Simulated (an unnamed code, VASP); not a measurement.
# How long does r²SCAN take for Ca2TiO4?

The system is a crystal of composition Ca2TiO4. A relaxation of cell and atoms at the r²SCAN+rVV10 level (7 atoms, 4×4×6 k mesh) took 60 s in the unnamed code, on 4 threads of an Arm Neoverse V1.

Starting cell: 7 atoms, space group P-42m, edges of 5.480, 5.480 and 3.992 Å, angles of 90°, 17.13 Å³ per atom. Relaxation of cell and atoms, computed with the unnamed code. Further output: fields on a grid. Settings: plane waves to 500 eV with PAW; a 4×4×6 k mesh; no spin polarisation. r²SCAN+rVV10 took 60 s on 4 threads of an Arm Neoverse V1. Result: relaxed volume 17.01 Å³/atom, gap 4.20 eV.

The cell is the same as at the start above. Single point with forces and stress, run with VASP 6.6.1. Settings: plane waves to 600 eV with PAW (Ca_sv, O, Ti_sv); a 6×6×4 k mesh; no spin polarisation; PBEsol with 1 MPI rank on an Intel Xeon. Result: gap 3.83 eV, pressure 0.4 GPa, largest force 0.051 eV/Å.

The r²SCAN+rVV10 run was launched with `dft run input.yaml --threads 4 --pin off --max-ram 4608MiB --backend cpu --events-out ev --progress --plain --runs-dir out`.

Times are wall-clock times, each measured once on a shared host, where other jobs can slow it. The unnamed code was a development build of December 2026, and later builds may differ in speed. Gaps are read on the k mesh, which can miss the band edges. Results belong to these settings; their convergence is not shown here.
